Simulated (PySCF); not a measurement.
# C3H8AsN: results and run times by method

C3H8AsN (SMILES CN=CC[AsH2]) has 13 atoms, and is taken here as neutral and with spin multiplicity 1. A run at the PBE0/def2-SVP level (128 basis functions) needed 2.0 min in PySCF, on 1 thread of an Intel Xeon at 2.7 GHz.

Neighbour distances include: C–As 1.98 Å, C–N 1.25 to 1.44 Å, C–C 1.50 Å, As–H 1.50 Å. Single points with forces, run with PySCF 2.14.0. Each one ran with 1 thread of an Intel Xeon at 2.7 GHz.
- SVWN5 (cc-pVDZ, 123 functions): 71 s; energy −2404.83778 hartree, HOMO–LUMO gap 4.00 eV, dipole 1.26 D
- r²SCAN (pcseg-1, 123 functions): 2.4 min; energy −2409.30397 hartree, HOMO–LUMO gap 4.61 eV, dipole 1.42 D
- HF (def2-SVP, 128 functions): 35 s; energy −2406.45862 hartree, HOMO–LUMO gap 13.72 eV, dipole 1.60 D
- B3LYP (6-31G*, 111 functions; Cartesian functions): 78 s; energy −2409.47408 hartree, HOMO–LUMO gap 6.27 eV, dipole 1.31 D
- PBE0 (def2-SVP, 128 functions): 2.0 min; energy −2408.83261 hartree, HOMO–LUMO gap 6.60 eV, dipole 1.41 D

No ratio to SVWN5/cc-pVDZ is drawn for r²SCAN/pcseg-1, B3LYP/6-31G* or PBE0/def2-SVP, since the runs differ in settings.

The PBE0/def2-SVP run was launched with `OMP_NUM_THREADS=1 python input.py`.

Times are wall-clock times, each measured once on a host shared with other jobs, which makes it rough. Results belong to these settings; their convergence is not shown here.
